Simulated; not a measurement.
# The cost of calculations on GaAlHO

GaAlHO has 4 atoms, and is taken here with a charge of +1 and with spin multiplicity 5, which need not be its ground state. A run at the CCSDT(Q)/cc-pVTZ level (121 basis functions) finished in 61 s, on one NVIDIA H100 GPU and 2 threads of an AMD EPYC 7R13 (Zen 3). Every run below took under five minutes.

Neighbour distances: Ga–Al 2.39 Å, Ga–O 1.83 Å, Al–H 1.59 Å. Single points, run with an electronic-structure code. Settings: cc-pVTZ (121 functions).

| Method | Energy (hartree) | Correlation energy (hartree) | Wall time | Hardware | Notes |
| --- | --- | --- | --- | --- | --- |
| PBE | −2242.17095 | – | 7.0 s | 1 × NVIDIA H100 + 2 threads, AMD EPYC 7R13 (Zen 3) | unrestricted |
| revPBE | −2242.46827 | – | 7.0 s | 1 × NVIDIA H100 + 2 threads, AMD EPYC 7R13 (Zen 3) | unrestricted |
| r²SCAN | −2242.60496 | – | 9.5 s | 1 × NVIDIA H100 + 2 threads, AMD EPYC 7R13 (Zen 3) | unrestricted; also forces |
| HF | −2240.26138 | – | 38 s | 1 thread, AMD EPYC 7R13 (Zen 3) | unrestricted |
| B3LYP | −2242.73891 | – | 7.0 s | 1 × NVIDIA H100 + 2 threads, AMD EPYC 7R13 (Zen 3) | unrestricted |
| PBE0 | −2242.22414 | – | 6.5 s | 1 × NVIDIA H100 + 2 threads, AMD EPYC 7R13 (Zen 3) | unrestricted; also forces |
| ωB97M-V | −2242.51395 | – | 13 s | 1 × NVIDIA H100 + 2 threads, AMD EPYC 7R13 (Zen 3) | unrestricted; also forces |
| B2PLYP | −2242.08621 | – | 7.0 s | 1 × NVIDIA H100 + 2 threads, AMD EPYC 7R13 (Zen 3) | 20 frozen orbitals; unrestricted |
| RPA@PBE | −2240.74079 | −0.55304 | 24 s | 1 × NVIDIA H100 + 2 threads, AMD EPYC 7R13 (Zen 3) | 20 frozen orbitals; unrestricted |
| CCSD(T) | −2240.56692 | −0.32960 | 78 s | 1 × NVIDIA H100 + 2 threads, AMD EPYC 7R13 (Zen 3) | 20 frozen orbitals; restricted open-shell; also forces |
| CCSDT(Q) | −2240.57084 | −0.31930 | 61 s | 1 × NVIDIA H100 + 2 threads, AMD EPYC 7R13 (Zen 3) | 20 frozen orbitals; unrestricted |

No ratio to PBE is drawn for the higher levels, because of different settings or searches for a lower state. Some correlated runs don't start from the lowest Hartree–Fock determinant. The T1 diagnostic reaches 0.060, so coupled cluster is less dependable here than usual.

The CCSDT(Q) run was launched with `dft run in.yaml --threads 2 --pin off --events-out ev --progress --plain --max-ram 24576MiB --backend cuda --devices 0, --max-vram 18GiB`.

Times are wall-clock times, each measured once on a host shared with other jobs, which makes it rough. Other jobs may have used the GPU too. The times of the program are those of a development build of December 2026. Unless noted, its times include a search for a lower state from other starts. The results hold for the settings shown, and need not be converged.
